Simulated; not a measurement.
# How long does B3LYP take for C2H8AlCl?

C2H8AlCl has 12 atoms, and is taken here as neutral and with spin multiplicity 1. A geometry optimisation at the B3LYP-D4/6-31G* level (84 basis functions) needed 2.4 min, on 2 threads of an Intel Xeon at 2.5 GHz (Skylake/Cascade Lake).

Neighbour distances at the start: Al–C 1.96 Å, Cl–H 1.34 Å, Al–H 1.58 Å, C–H 1.10 Å. No bond of normal length joins C2H7Al and HCl, which come within 1.86 Å. Geometry optimisation, computed with an electronic-structure code. Settings: 6-31G* (84 functions). B3LYP-D4 took 2.4 min on 2 threads of an Intel Xeon at 2.5 GHz (Skylake/Cascade Lake). Result: energy −783.67507 hartree, dipole 1.60 D.

Neighbour distances at the start: Al–C 1.98 Å, Cl–H 1.35 Å, Al–H 1.58 Å, C–H 1.11 Å. No bond of normal length joins C2H7Al and HCl, which come within 1.86 Å. Geometry optimisation, run with an electronic-structure code. Settings: def2-SVP (104 functions). revPBE took 35 s on 2 threads of an Arm Neoverse V2. Result: energy −783.26659 hartree, dipole 2.02 D.

The B3LYP-D4/6-31G* run was launched with `dft run input.yaml --threads 2 --pin off --max-ram 3072MiB --backend cpu --events-out ev --progress --plain --runs-dir out`.

Each time is the wall time of a single run on a shared host, where other jobs can slow it. The program was a development build of December 2026, and later builds may differ in speed. Unless noted, its times include a search for a lower state from other starts. Results belong to these settings; their convergence is not shown here.
